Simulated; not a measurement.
# The cost of calculations on C4H6O

C4H6O has 11 atoms, and is taken here with a charge of +1 and with spin multiplicity 2. A run at the MP2/def2-QZVPP level (460 basis functions) finished in 63 s, on 4 threads of an Intel Xeon at 2.5 GHz (Skylake/Cascade Lake).

Neighbour distances: C–O 1.36 Å, C–C 1.33 to 1.46 Å, O–H 0.96 Å, C–H 1.08 Å. Single points, computed with an electronic-structure code. Settings: unrestricted. Each one ran with 4 threads of an Intel Xeon at 2.5 GHz (Skylake/Cascade Lake).

| Method | Basis | Energy (hartree) | Correlation energy (hartree) | Wall time | Notes |
| --- | --- | --- | --- | --- | --- |
| PBE-D4 | def2-TZVPP | −230.71558 | – | 6.9 s |  |
| r²SCAN-D4 | def2-TZVPP | −230.86979 | – | 12 s |  |
| B3LYP-D4 | def2-TZVPP | −231.01478 | – | 9.4 s |  |
| PBE0-D4 | def2-TZVPP | −230.72853 | – | 8.7 s |  |
| ωB97M-V | def2-TZVPP | −230.89515 | – | 21 s |  |
| B2PLYP | def2-TZVPP | −230.80153 | – | 14 s | 5 frozen orbitals |
| MP2 | def2-QZVPP (460 functions) | −230.49751 | −0.87838 | 63 s | 5 frozen orbitals |
| CCSD(T) | def2-TZVPP | −230.51125 | −0.90235 | 25 min | 5 frozen orbitals |

No ratio to PBE-D4/def2-TZVPP is drawn for the higher levels, because of different settings or searches for a lower state. ⟨S²⟩ of the unrestricted determinant reaches 0.90, against 0.75 for a pure spin state.

The MP2/def2-QZVPP run was launched with `dft run input.yaml --threads 4 --pin off --max-ram 10240MiB --backend cpu --events-out ev --progress --plain --runs-dir out`.

Each time is the wall time of a single run on a host shared with other jobs, which makes it rough. The times of the program are those of a development build of December 2026. Unless noted, its times include a search for a lower state from other starts. The results hold for the settings shown, and need not be converged.
